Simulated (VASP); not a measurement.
# Pr: results and run times by method

The system is a crystal of composition Pr. A run at the r²SCAN level (2 atoms, 8×8×5 k mesh) finished in 12 min in VASP, with 1 MPI rank on an Intel Xeon Platinum 8488C (Sapphire Rapids).

Cell: 2 atoms, space group P6_3/mmc, edges of 3.669, 3.669 and 5.920 Å, angles of 90°, 90° and 120°, 34.51 Å³ per atom. Single points with forces and stress, run with VASP 6.6.1.

| Method | Basis | k mesh | Gap (eV) | Pressure (GPa) | Net moment (μB) | Wall time | Hardware | Notes |
| --- | --- | --- | --- | --- | --- | --- | --- | --- |
| PBE | PAW (Pr), 520 eV | 8×8×5 | none | −6.1 | – | 2.1 min | 1 MPI rank, Intel Xeon 6975P-C (Granite Rapids) | no spin polarisation |
| r²SCAN | PAW (Pr), 800 eV | 8×8×5 | none | 1.7 | 5.82 | 12 min | 1 MPI rank, Intel Xeon Platinum 8488C (Sapphire Rapids) | spin-polarised; also populations |
| r²SCAN | PAW (Pr), 800 eV | 13×13×7 | none | 1.8 | 5.82 | 40 min | 1 MPI rank, Intel Xeon | spin-polarised; also populations |

No ratio to PBE is drawn for r²SCAN (8×8×5 mesh) or r²SCAN (13×13×7 mesh), since the runs differ in hardware and settings. The times of r²SCAN (8×8×5 mesh) and r²SCAN (13×13×7 mesh) include a first step with PBE, which took 4.2 min and 17 min.

Each step of the r²SCAN (8×8×5 mesh) run was launched with `mpirun -np 1 vasp_std > vasp.out`.

Each time is the wall time of a single run on a host shared with other jobs, which makes it rough. Some runs may not have reached the lowest state. The results hold for the settings shown, and need not be converged.
